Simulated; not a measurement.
# The cost of calculations on C4H5BrF2

C4H5BrF2 (SMILES C=C(Br)CC(F)F) has 12 atoms, and is taken here as neutral and with spin multiplicity 1. A run at the CCSD(T)/def2-SVP level (141 basis functions) finished in 46 s, on 4 threads of an Arm Neoverse V1. Every run below took under a minute.

Neighbour distances: C–Br 1.92 Å, C–F 1.36 Å, C–C 1.33 to 1.52 Å, C–H 1.09 to 1.10 Å. Single points, computed with an electronic-structure code. Each run used 4 threads of an Arm Neoverse V1.
- MP2 (def2-TZVPP, 304 functions; 15 frozen orbitals): 11 s; energy −2927.23139 hartree, correlation energy −1.42809 hartree
- CCSD(T) (def2-SVP, 141 functions; 15 frozen orbitals): 46 s; energy −2926.27658 hartree, correlation energy −1.21150 hartree

No cost ratio is given, since the runs differ in settings.

Another geometry was used too. Neighbour distances: C–Br 1.92 Å, C–F 1.35 Å, C–C 1.32 to 1.53 Å, C–H 1.08 to 1.10 Å. Single point, run with an electronic-structure code. Settings: def2-SVP (141 functions); no search from other starts. r²SCAN-D4 took 2.2 s on 4 threads of an Arm Neoverse V1. Result: energy −2928.49055 hartree.

The CCSD(T)/def2-SVP run was launched with `dft run input.yaml --threads 4 --pin off --max-ram 7830MiB --events-out events.jsonl --progress --plain --runs-dir runs`.

Times are wall-clock times, each measured once on a host shared with other jobs, which makes it rough. The program was a development build of December 2026, and later builds may differ in speed. Unless noted, its times include a search for a lower state from other starts. The results hold for the settings shown, and need not be converged.
